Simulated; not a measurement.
How long does CCSD(T) take for C2H2OS?

C2H2OS (SMILES O=C=CS) has 6 atoms, and is taken here as neutral and with spin multiplicity 1. A run at the CCSD(T)/def2-TZVPP level (163 basis functions) finished in 22 s, on 2 threads of an Arm Neoverse V2. Every run below took under a minute.

Neighbour distances include: C–S 1.75 Å, C–O 1.15 Å, C–C 1.31 Å, S–H 1.35 Å. Single points, run with an electronic-structure code. Each run used 2 threads of an Arm Neoverse V2.

Method     Basis                       Energy (hartree)  Correlation energy (hartree)  HOMO–LUMO gap (eV)  Dipole (D)  Wall time  Notes
LDA        def2-TZVPP (163 functions)  −548.25473        –                             3.40                –           0.80 s
revPBE-D4  def2-TZVPP (163 functions)  −550.77149        –                             3.53                –           1.1 s
B97M-V     def2-TZVPP (163 functions)  −550.74610        –                             4.18                –           5.5 s
r²SCAN-D4  def2-TZVPP (163 functions)  −550.75956        –                             3.96                1.40        3.0 s      also forces
HSE06-D4   def2-TZVPP (163 functions)  −550.54294        –                             5.02                –           1.8 s
PBE0-D4    def2-TZVPP (163 functions)  −550.55789        –                             5.81                –           1.6 s
ωB97X-V    def2-TZVPP (163 functions)  −550.75401        –                             10.45               –           4.5 s
PBE-QIDH   def2-TZVPP (163 functions)  −550.43958        –                             –                   –           3.0 s      8 frozen orbitals
MP2        def2-QZVPP (301 functions)  −550.10707        −0.75916                      –                   –           8.0 s      8 frozen orbitals
RPA@PBE    def2-TZVPP (163 functions)  −550.40238        −1.12101                      –                   –           2.5 s      8 frozen orbitals
CCSD(T)    def2-TZVPP (163 functions)  −550.09235        −0.76231                      –                   –           22 s       8 frozen orbitals

At the same numerical settings on the same kind of machine, PBE-QIDH/def2-TZVPP took about 2.6 times as long as revPBE-D4/def2-TZVPP, RPA@PBE/def2-TZVPP about 2.2 times and CCSD(T)/def2-TZVPP about 19 times. No ratio to revPBE-D4/def2-TZVPP is drawn for r²SCAN-D4/def2-TZVPP or MP2/def2-QZVPP, since the runs differ in settings.

The CCSD(T)/def2-TZVPP run was launched with:
    dft run in.yaml --threads 2 --pin off --events-out ev --progress --plain --max-ram 4352MiB

Times are wall-clock times, each measured once on a host shared with other jobs, which makes it rough. The times of the program are those of a development build of December 2026. Unless noted, its times include a search for a lower state from other starts. The results hold for the settings shown, and need not be converged.
